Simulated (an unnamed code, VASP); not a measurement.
# Timings for W2S4: PBE, HSE06 and more

The system is a slab of composition W2S4. A run at the HSE06 level (6 atoms, 6×6×1 k mesh) took 4.9 min in the unnamed code, on 4 threads of an Arm Neoverse N1.

Cell: 6 atoms, edges of 3.169, 3.169 and 43.900 Å, angles of 90°, 90° and 120°. Single points with forces, stress and bands on a path, computed with the unnamed code. Settings: no spin polarisation.

| Method | Basis | k mesh | Gap (eV) | Largest force (eV/Å) | Wall time | Hardware |
| --- | --- | --- | --- | --- | --- | --- |
| PBE | PAW, 420 eV | 12×12×1 | 1.64 | 0.300 | 3.1 s | 4 threads, AMD EPYC 9R45 (Zen 5) |
| r²SCAN | PAW, 500 eV | 12×12×1 | 1.74 | 0.034 | 5.2 s | 4 threads, AMD EPYC 9R45 (Zen 5) |
| HSE06 | PAW, 420 eV | 6×6×1 | 2.15 | 0.257 | 4.9 min | 4 threads, Arm Neoverse N1 |
| HSE06 | PAW, 420 eV | 6×6×1 | 2.15 | 0.257 | 34 s | 1 × NVIDIA H100 + 2 threads, AMD EPYC 7R13 (Zen 3) |
| PBE0 | PAW, 420 eV | 6×6×1 | 2.82 | 0.245 | 73 s | 4 threads, AMD EPYC 9R45 (Zen 5) |

No ratio to PBE is drawn for the higher levels, since the runs differ in hardware or settings.

The cell is the same as above. Single points with forces and stress, run with VASP 6.6.1. Settings: no spin polarisation. Each run used 1 MPI rank on an Intel Xeon.

| Method | Basis | k mesh | Gap (eV) | Largest force (eV/Å) | Notes |
| --- | --- | --- | --- | --- | --- |
| PBE | PAW (S, W_sv), 400 eV | 9×9×1 | 1.66 | 0.305 |  |
| r²SCAN | PAW (S, W_sv), 440 eV | 9×9×1 | 1.76 | 0.034 | also fields on a grid |
| HSE06 | PAW (S, W_sv), 400 eV | 6×6×1 | 2.17 | 0.313 |  |

Another structure of this composition, at the start: 6 atoms, edges of 3.157, 3.157 and 38.473 Å, angles of 90°, 90° and 120°. Relaxations of the atoms and part of the cell, run with the unnamed code. Settings: a 12×12×1 k mesh; no spin polarisation. Each one ran with 8 threads of an Intel Xeon at 2.7 GHz.

| Method | Basis | Gap (eV) | Wall time |
| --- | --- | --- | --- |
| PBE | PAW, 420 eV | 1.73 | 62 s |
| r²SCAN-D3(BJ) | PAW, 500 eV | 1.53 | 83 s |

No ratio is drawn from the two times, since the runs differ in settings.

The HSE06 (unnamed code, CPU) run was launched with `dft run input.yaml --threads 4 --pin off --max-ram 5529MiB --backend cpu --events-out ev --progress --plain --runs-dir out`.

Each time is the wall time of a single run on a shared host, where other jobs can slow it. Other jobs may have used the GPU too. The times of the unnamed code are those of a development build of December 2026. Gaps lie between the cell's highest filled and lowest empty level on the k mesh. The results hold for the settings shown, and need not be converged.
